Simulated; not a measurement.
# CdTe6 at 2 levels of theory: results, times and hardware

The system is a crystal of composition CdTe6. A run at the r²SCAN level (7 atoms, 12×12×4 k mesh) needed 2.2 min, on 1 thread of an Intel Xeon Platinum 8375C (Ice Lake). Every run below took under five minutes.

Cell: 7 atoms, space group P3m1, edges of 4.676, 4.676 and 12.773 Å, angles of 90°, 90° and 120°, 34.56 Å³ per atom. Single points with forces and stress, run with an electronic-structure code. Settings: no spin polarisation. Hardware for each run: 1 thread of an Intel Xeon Platinum 8375C (Ice Lake).

| Method | Basis | k mesh | Gap (eV) | Pressure (GPa) | Largest force (eV/Å) | Wall time |
| --- | --- | --- | --- | --- | --- | --- |
| PBE | PAW, 420 eV | 6×6×2 | none | 0.0 | 0.035 | 14 s |
| r²SCAN | PAW, 500 eV | 12×12×4 | none | −0.7 | 0.197 | 2.2 min |

No cost ratio is given, since the runs differ in settings.

The r²SCAN run was launched with `dft run input.yaml --threads 1 --pin off --max-ram 2560MiB --backend cpu --events-out ev --progress --plain --runs-dir out`.

Each time is the wall time of a single run on a host shared with other jobs, which makes it rough. The times of the program are those of a development build of December 2026. Results belong to these settings; their convergence is not shown here.
